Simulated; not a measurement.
# What PBE and CCSDT(Q) cost for Ge2P

Ge2P has 3 atoms, and is taken here as neutral and with spin multiplicity 2. A run at the CCSDT(Q)/cc-pVDZ level (72 basis functions) took 2.9 min, on 1 thread of an Intel Xeon at 2.8 GHz. Every run below took under five minutes.

Neighbour distances: Ge–P 2.17 Å. Single points, run with an electronic-structure code. Settings: unrestricted.

| Method | Basis | Energy (hartree) | Correlation energy (hartree) | Wall time | Hardware | Notes |
| --- | --- | --- | --- | --- | --- | --- |
| PBE | cc-pVDZ (72 functions) | −4494.49762 | – | 17 s | 1 thread, Intel Xeon at 2.8 GHz |  |
| B97M-V | cc-pVDZ (72 functions) | −4494.39666 | – | 56 s | 1 thread, Intel Xeon at 2.8 GHz |  |
| r²SCAN | cc-pVDZ (72 functions) | −4495.22288 | – | 36 s | 1 thread, Intel Xeon at 2.8 GHz |  |
| HF | cc-pVDZ (72 functions) | −4491.38856 | – | 26 s | 1 thread, Intel Xeon at 2.8 GHz |  |
| B3LYP | cc-pVDZ (72 functions) | −4495.38104 | – | 27 s | 1 thread, Intel Xeon at 2.8 GHz |  |
| PBE0 | cc-pVDZ (72 functions) | −4494.61937 | – | 9.0 s | 1 thread, Intel Xeon at 2.8 GHz |  |
| ωB97M-V | cc-pVDZ (72 functions) | −4495.02364 | – | 34 s | 1 thread, Intel Xeon at 2.8 GHz |  |
| PBE-QIDH | cc-pVDZ (72 functions) | −4493.73424 | – | 20 s | 1 thread, Intel Xeon at 2.8 GHz | 33 frozen orbitals |
| MP2 | cc-pVDZ (72 functions) | −4491.61746 | −0.22890 | 51 s | 1 thread, Intel Xeon at 2.8 GHz | 33 frozen orbitals; also forces |
| RPA@PBE | cc-pVDZ (72 functions) | −4491.77634 | −0.44595 | 27 s | 1 thread, Intel Xeon at 2.8 GHz | 33 frozen orbitals |
| CCSD(T) | cc-pVDZ (72 functions) | −4491.67592 | −0.28736 | 94 s | 1 thread, Intel Xeon at 2.8 GHz | 33 frozen orbitals |
| CCSD(T) | cc-pVTZ (120 functions) | −4491.89162 | −0.35036 | 21 s | 1 × NVIDIA H100 + 2 threads, AMD EPYC 7R13 (Zen 3) | 33 frozen orbitals; also forces |
| CCSDT(Q) | cc-pVDZ (72 functions) | −4491.68048 | −0.29191 | 2.9 min | 1 thread, Intel Xeon at 2.8 GHz | 33 frozen orbitals |

No ratio to PBE/cc-pVDZ is drawn for the higher levels, because of different hardware or settings or searches for a lower state. ⟨S²⟩ of the unrestricted determinant reaches 1.10, against 0.75 for a pure spin state. CCSDT(Q)/cc-pVDZ lies 4.56 millihartree below CCSD(T)/cc-pVDZ. The T1 diagnostic reaches 0.063, so coupled cluster is less dependable here than usual.

The CCSDT(Q)/cc-pVDZ run was launched with `dft run in.yaml --threads 1 --pin off --events-out ev --progress --plain --max-ram 2393MiB`.

Times are wall-clock times, each measured once on a host shared with other jobs, which makes it rough. Other jobs may have used the GPU too. The times of the program are those of a development build of December 2026. Unless noted, its times include a search for a lower state from other starts. Results belong to these settings; their convergence is not shown here.
